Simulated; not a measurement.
# C3AlN3O3 at 6 levels of theory: results, times and hardware

C3AlN3O3 has 10 atoms, and is taken here with a charge of +1 and with spin multiplicity 2. A run at the CCSD(T)/def2-SVP level (144 basis functions) finished in 3.9 min, on 4 threads of an AMD EPYC 7R43 (Zen 3), building on an earlier run. Every run below took under five minutes.

Neighbour distances: Al–N 1.74 Å, C–O 1.16 Å, C–N 1.20 Å. Single points, run with an electronic-structure code. Settings: def2-TZVPP (321 functions); unrestricted. Each one ran with one NVIDIA H100 GPU and 2 threads of an AMD EPYC 7R13 (Zen 3).

| Method | Energy (hartree) | Wall time |
| --- | --- | --- |
| PBE-D4 | −746.06081 | 24 s |
| r²SCAN-D4 | −746.44910 | 26 s |
| B3LYP-D4 | −746.74156 | 34 s |
| PBE0-D4 | −746.03617 | 20 s |
| ωB97M-V | −746.54542 | 49 s |

No ratio to PBE-D4 is drawn for the higher levels, because of searches for a lower state. A busy host probably lengthened these runs.

Another geometry was used too. Neighbour distances: Al–N 1.76 Å, C–O 1.17 Å, C–N 1.20 Å. Single points, run with an electronic-structure code. Settings: unrestricted; no search from other starts; started from an earlier run. Each run used 4 threads of an AMD EPYC 7R43 (Zen 3).

| Method | Basis | Energy (hartree) | Correlation energy (hartree) | Wall time | Notes |
| --- | --- | --- | --- | --- | --- |
| PBE-D4 | def2-TZVP (316 functions) | −746.06206 | – | 6.5 s |  |
| CCSD(T) | def2-SVP (144 functions) | −744.27230 | −1.44071 | 3.9 min | 14 frozen orbitals |

No cost ratio is given, since the runs differ in settings. ⟨S²⟩ of the unrestricted determinant reaches 0.92, against 0.75 for a pure spin state. The T1 diagnostic reaches 0.049, so coupled cluster is less dependable here than usual.

The CCSD(T)/def2-SVP run was launched with `dft run in.yaml --threads 4 --pin off --events-out ev --progress --plain --max-ram 4787MiB`.

Times are wall-clock times, each measured once on a host shared with other jobs, which makes it rough. Other jobs may have used the GPU too. The program was a development build of December 2026, and later builds may differ in speed. Unless noted, its times include a search for a lower state from other starts. The results hold for the settings shown, and need not be converged.
